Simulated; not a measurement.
# The cost of calculations on CH5ClN2Si

CH5ClN2Si (SMILES C=N[SiH](N)Cl) has 10 atoms, and is taken here as neutral and with spin multiplicity 1. A run at the CCSD(T)/def2-TZVPP level (247 basis functions) took 2.1 min, on 4 threads of an Arm Neoverse V2. Every run below took under five minutes.

Neighbour distances include: Si–Cl 2.07 Å, Si–N 1.70 to 1.73 Å, C–N 1.26 Å, Si–H 1.48 Å. Single points, computed with an electronic-structure code. Each one ran with 4 threads of an Arm Neoverse V2.

| Method | Basis | Energy (hartree) | Correlation energy (hartree) | HOMO–LUMO gap (eV) | Dipole (D) | Wall time | Notes |
| --- | --- | --- | --- | --- | --- | --- | --- |
| BLYP-D4 | def2-TZVPP (247 functions) | −900.44419 | – | 3.77 | – | 1.9 s |  |
| revPBE-D4 | def2-TZVPP (247 functions) | −900.31408 | – | 3.77 | – | 1.9 s |  |
| B97M-V | def2-TZVPP (247 functions) | −900.27385 | – | 4.45 | – | 8.0 s |  |
| r²SCAN-D4 | def2-TZVPP (247 functions) | −900.34441 | – | 4.21 | 1.71 | 4.3 s | also forces |
| HSE06-D4 | def2-TZVPP (247 functions) | −900.01744 | – | 5.44 | – | 3.1 s |  |
| LC-ωPBE | def2-TZVPP (247 functions) | −900.16783 | – | 11.41 | – | 2.3 s |  |
| PBE0-D4 | def2-TZVPP (247 functions) | −900.04002 | – | 6.23 | – | 2.9 s |  |
| B2PLYP | def2-TZVPP (247 functions) | −900.11503 | – | – | – | 4.9 s | 13 frozen orbitals |
| MP2 | def2-QZVPP (461 functions) | −899.26843 | −0.94720 | – | – | 20 s | 13 frozen orbitals |
| RPA@PBE | def2-TZVPP (247 functions) | −899.66606 | −1.43365 | – | – | 4.7 s | 13 frozen orbitals |
| CCSD(T) | def2-TZVPP (247 functions) | −899.25243 | −0.96054 | – | – | 2.1 min | 13 frozen orbitals |

With matching settings and hardware, B2PLYP/def2-TZVPP took about 2.5 times as long as BLYP-D4/def2-TZVPP, RPA@PBE/def2-TZVPP about 2.4 times and CCSD(T)/def2-TZVPP about 65 times. No ratio to BLYP-D4/def2-TZVPP is drawn for r²SCAN-D4/def2-TZVPP or MP2/def2-QZVPP, since the runs differ in settings.

Each time is the wall time of a single run on a shared host, where other jobs can slow it. The times of the program are those of a development build of December 2026. Unless noted, its times include a search for a lower state from other starts. The results hold for the settings shown, and need not be converged.
